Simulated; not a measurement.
# The cost of calculations on SiH3Cl2

SiH3Cl2 (SMILES [Cl-].[SiH3]Cl) has 6 atoms, and is taken here with a charge of −1 and with spin multiplicity 1. A run at the CCSD(T)/def2-TZVPPD level (201 basis functions) needed 20 s, on 2 threads of an Intel Xeon 6975P-C (Granite Rapids).

Neighbour distances: Si–Cl 2.33 Å, Si–H 1.48 Å. No bond of normal length joins Cl and SiH3Cl, which come within 2.91 Å. Single points, computed with an electronic-structure code. Settings: def2-TZVPPD (201 functions). Hardware for each run: 2 threads of an Intel Xeon 6975P-C (Granite Rapids).
- PBE-D4: 1.4 s; energy −1211.33645 hartree
- r²SCAN-D4: 2.6 s; energy −1211.77593 hartree
- B3LYP-D4: 2.5 s; energy −1211.93311 hartree
- PBE0-D4: 2.4 s; energy −1211.43861 hartree, HOMO–LUMO gap 6.13 eV
- ωB97M-V: 4.9 s; energy −1211.78885 hartree
- CCSD(T) (15 frozen orbitals): 20 s; energy −1210.43927 hartree, correlation energy −0.61080 hartree

With matching settings and hardware, r²SCAN-D4 took about 1.9 times as long as PBE-D4, ωB97M-V about 3.5 times and CCSD(T) about 14 times.

The CCSD(T) run was launched with `dft run in.yaml --threads 2 --pin off --events-out ev --progress --plain --max-ram 5222MiB`.

Each time is the wall time of a single run on a host shared with other jobs, which makes it rough. The program was a development build of December 2026, and later builds may differ in speed. Unless noted, its times include a search for a lower state from other starts. The results hold for the settings shown, and need not be converged.
